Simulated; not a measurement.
# Timings for Yb2CuAl6: PBE and r²SCAN

The system is a crystal of composition Yb2CuAl6. A run at the r²SCAN level (9 atoms, 8×8×8 k mesh) finished in 3.7 min, on 1 thread of an Arm Neoverse V1.

Cell: 9 atoms, space group Fm-3m, edges of 6.201 Å, angles of 60°, 18.73 Å³ per atom. Single points with forces, stress, bands on a path, DOS, Bader charges, populations and fields on a grid, run with an electronic-structure code. Settings: an 8×8×8 k mesh; no spin polarisation. Each one ran with 1 thread of an Arm Neoverse V1.

| Method | Basis | Gap (eV) | Pressure (GPa) | Largest force (eV/Å) | Wall time |
| --- | --- | --- | --- | --- | --- |
| PBE | PAW, 420 eV | none | 0.0 | 0.001 | 2.5 min |
| r²SCAN | PAW, 500 eV | none | −1.7 | 0.013 | 3.7 min |

No ratio is drawn from the two times, since the runs differ in settings.

The r²SCAN run was launched with `dft run input.yaml --threads 1 --pin off --max-ram 2048MiB --backend cpu --events-out ev --progress --plain --runs-dir out`.

Times are wall-clock times, each measured once on a shared host, where other jobs can slow it. The times of the program are those of a development build of December 2026. Results belong to these settings; their convergence is not shown here.
